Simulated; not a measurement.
# What r²SCAN and HSE06 cost for Mo24NiS48

The system is a supercell of composition Mo24NiS48 with a charge of +1 per cell. A run at the HSE06 level (73 atoms, 1×1×1 shifted k mesh) took 58 s, on one NVIDIA H100 GPU and 4 threads of an AMD EPYC 7R13 (Zen 3). Every run below took under a minute.

Cell: 73 atoms, edges of 10.816, 10.816 and 12.083 Å, angles of 90°, 90° and 120°, 16.77 Å³ per atom. Single points with forces, computed with an electronic-structure code. Settings: a 1×1×1 shifted k mesh; spin-polarised; total moment held. Hardware for each run: one NVIDIA H100 GPU and 4 threads of an AMD EPYC 7R13 (Zen 3).

| Method | Basis | Gap (eV) | Largest force (eV/Å) | Net moment (μB) | Wall time |
| --- | --- | --- | --- | --- | --- |
| r²SCAN | PAW (an earlier set), 500 eV | 0.50 | 0.259 | 1.00 | 20 s |
| HSE06 | PAW (an earlier set), 420 eV | – | 0.838 | – | 58 s |

No ratio is drawn from the two times, since the runs differ in settings. At one k point in this cell, the results of HSE06 may be off.

Each time is the wall time of a single run on a host shared with other jobs, which makes it rough. Other jobs may have used the GPU too. The times of the program are those of a development build of December 2026. With spin, its times can include a search for a lower state. Gaps lie between the cell's highest filled and lowest empty level on the k mesh. Some runs may not have reached the lowest state. Results belong to these settings; their convergence is not shown here.
